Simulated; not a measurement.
C8H4Hf: results and run times by method

C8H4Hf has 13 atoms, and is taken here as neutral and with spin multiplicity 3, which need not be its ground state. A run at the PBE0-D4/def2-TZVP level (312 basis functions) took 4.0 min, on 4 threads of an Arm Neoverse V2. Every run below took under five minutes.

Neighbour distances: Hf–C 2.17 Å, C–C 1.24 Å, C–H 1.08 Å. Single points, computed with an electronic-structure code. Settings: def2-TZVP (312 functions); unrestricted; no search from other starts; core potential. Each run used 4 threads of an Arm Neoverse V2.

Method     Energy (hartree)  Wall time  Notes
PBE-D4     −354.65596        23 s       started from an earlier run
r²SCAN-D4  −354.85943        92 s       started from an earlier run
PBE0-D4    −354.61331        4.0 min

No ratio to PBE-D4 is drawn for r²SCAN-D4 or PBE0-D4, because of different settings or a start from an earlier run.

The PBE0-D4 run was launched with:
    dft run in.yaml --threads 4 --pin off --events-out ev --progress --plain --max-ram 4787MiB

Each time is the wall time of a single run on a shared host, where other jobs can slow it. The times of the program are those of a development build of December 2026. The results hold for the settings shown, and need not be converged.
